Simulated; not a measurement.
# The cost of calculations on Mg8S8

Mg8S8 has 16 atoms, and is taken here as neutral and with spin multiplicity 1. A run at the MP2/def2-SVP level (288 basis functions) finished in 54 s, on 4 threads of an Intel Xeon at 2.5 GHz, building on an earlier run.

Neighbour distances: Mg–S 2.38 to 2.46 Å, Mg–Mg 3.00 to 3.04 Å. Single points, computed with an electronic-structure code. Settings: no search from other starts. Each run used 4 threads of an Intel Xeon at 2.5 GHz.
- PBE-D4 (def2-SVP, 288 functions; started from an earlier run; also forces): 32 s; energy −4783.34165 hartree, HOMO–LUMO gap 3.28 eV
- r²SCAN-D4 (def2-SVP, 288 functions; started from an earlier run; also forces): 69 s; energy −4785.31952 hartree, HOMO–LUMO gap 3.98 eV
- HF (6-31G, 208 functions): 24 s; energy −4777.73169 hartree, HOMO–LUMO gap 9.71 eV
- B3LYP-D4 (6-31G, 208 functions): 30 s; energy −4787.10188 hartree, HOMO–LUMO gap 4.39 eV
- PBE0-D4 (def2-SVP, 288 functions; started from an earlier run): 54 s; energy −4783.77629 hartree, HOMO–LUMO gap 5.03 eV
- MP2 (def2-SVP, 288 functions; 48 frozen orbitals; started from an earlier run): 54 s; energy −4777.94714 hartree, correlation energy −1.30739 hartree

With matching settings and hardware, B3LYP-D4/6-31G took about 1.3 times as long as HF/6-31G. No ratio to HF/6-31G is drawn for PBE0-D4/def2-SVP or MP2/def2-SVP, since the runs differ in settings.

The MP2/def2-SVP run was launched with `dft run in.yaml --threads 4 --pin off --events-out ev --progress --plain --max-ram 6963MiB`.

Each time is the wall time of a single run on a host shared with other jobs, which makes it rough. The times of the program are those of a development build of December 2026. Results belong to these settings; their convergence is not shown here.
